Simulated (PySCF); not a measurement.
# What PBE and PBE0 cost for C2H6GeO2

C2H6GeO2 (SMILES C1C[O][GeH2][O]1) has 11 atoms, and is taken here as neutral and with spin multiplicity 1. A run at the PBE0/def2-SVP level (118 basis functions) finished in 2.5 min in PySCF, on 1 thread of an Intel Xeon at 2.5 GHz (Skylake/Cascade Lake). Every run below took under five minutes.

Neighbour distances include: Ge–O 1.78 Å, C–O 1.41 Å, C–C 1.54 Å, Ge–H 1.50 Å. Single points with forces, run with PySCF 2.14.0. Each one ran with 1 thread of an Intel Xeon at 2.5 GHz (Skylake/Cascade Lake).

| Method | Basis | Energy (hartree) | Correlation energy (hartree) | HOMO–LUMO gap (eV) | Dipole (D) | Wall time | Notes |
| --- | --- | --- | --- | --- | --- | --- | --- |
| PBE | STO-3G (44 functions) | −2279.65751 | – | 5.60 | 0.24 | 41 s |  |
| HF | def2-SVP (118 functions) | −2303.89524 | – | 15.35 | 0.01 | 55 s |  |
| B3LYP | 6-31G* (107 functions) | −2307.03969 | – | 7.13 | 0.01 | 2.1 min | Cartesian functions |
| PBE0 | def2-SVP (118 functions) | −2306.33212 | – | 7.91 | 0.03 | 2.5 min |  |
| MP2 | STO-3G (44 functions) | −2278.00233 | −0.20679 | – | – | 14 s | 13 frozen orbitals |

With matching settings and hardware, MP2/STO-3G took about 0.35 times as long as PBE/STO-3G. A ratio under one can come from fewer iterations or a quieter host. No ratio to PBE/STO-3G is drawn for B3LYP/6-31G* or PBE0/def2-SVP, since the runs differ in settings.

The PBE0/def2-SVP run was launched with `OMP_NUM_THREADS=1 python calc.py`.

Times are wall-clock times, each measured once on a shared host, where other jobs can slow it. The results hold for the settings shown, and need not be converged.
